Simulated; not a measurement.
# The cost of calculations on C9H9CrN3O3

C9H9CrN3O3 has 25 atoms, and is taken here as neutral and with spin multiplicity 1. A run at the CCSD(T)/def2-SVP level (286 basis functions) needed 31 s, on one NVIDIA H100 GPU and 2 threads of an AMD EPYC 7R13 (Zen 3), building on an earlier run. Every run below took under a minute.

Neighbour distances include: Cr–N 1.96 to 2.01 Å, Cr–C 1.83 to 1.88 Å, C–O 1.16 to 1.17 Å, C–N 1.16 to 1.17 Å. Single points, run with an electronic-structure code. Settings: no search from other starts. Each run used one NVIDIA H100 GPU and 2 threads of an AMD EPYC 7R13 (Zen 3).
- PBE-D4 (def2-SVP, 286 functions; started from an earlier run): 3.3 s; energy −1781.12613 hartree, HOMO–LUMO gap 2.54 eV
- r²SCAN-D4 (def2-TZVP, 564 functions; density fitting; started from an earlier run): 5.0 s; energy −1782.72869 hartree, HOMO–LUMO gap 2.69 eV
- HF (STO-3G, 102 functions): 3.0 s; energy −1756.62403 hartree, HOMO–LUMO gap 6.42 eV
- PBE0-D4 (def2-SVP, 286 functions; started from an earlier run): 4.0 s; energy −1781.07427 hartree, HOMO–LUMO gap 4.36 eV
- MP2 (def2-TZVP, 564 functions; 20 frozen orbitals; started from an earlier run): 10 s; energy −1780.81805 hartree, correlation energy −3.39495 hartree
- CCSD(T) (def2-SVP, 286 functions; 20 frozen orbitals; started from an earlier run): 31 s; energy −1779.29166 hartree, correlation energy −2.86656 hartree

No ratio to PBE-D4/def2-SVP is drawn for the higher levels, because of different settings or a start from an earlier run.

The CCSD(T)/def2-SVP run was launched with `dft run in.yaml --threads 2 --pin off --events-out ev --progress --plain --max-ram 22528MiB --backend cuda --devices 0, --max-vram 18GiB`.

Times are wall-clock times, each measured once on a host shared with other jobs, which makes it rough. Other jobs may have used the GPU too. The program was a development build of December 2026, and later builds may differ in speed. Results belong to these settings; their convergence is not shown here.
